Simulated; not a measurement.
# Timings for Ga3Al2Sb3: PBE and r²SCAN

The system is a crystal of composition Ga3Al2Sb3. A run at the r²SCAN level (8 atoms, 8×8×4 k mesh) finished in 96 s, on 1 thread of an Arm Neoverse V2. Every run below took under five minutes.

Cell: 8 atoms, space group P-4m2, edges of 4.298, 4.298 and 12.633 Å, angles of 90°, 29.18 Å³ per atom. Single points with forces and stress, computed with an electronic-structure code. Settings: no spin polarisation. Each one ran with 1 thread of an Arm Neoverse V2.
- PBE (plane waves to 420 eV with PAW; 6×6×2 mesh): 18 s; no gap, pressure 0.1 GPa, largest force 0.072 eV/Å
- r²SCAN (plane waves to 500 eV with PAW; 8×8×4 mesh): 96 s; no gap, pressure −1.6 GPa, largest force 0.062 eV/Å

No cost ratio is given, since the runs differ in settings.

The r²SCAN run was launched with `dft run input.yaml --threads 1 --pin off --max-ram 2560MiB --backend cpu --events-out ev --progress --plain --runs-dir out`.

Each time is the wall time of a single run on a shared host, where other jobs can slow it. The times of the program are those of a development build of December 2026. The results hold for the settings shown, and need not be converged.
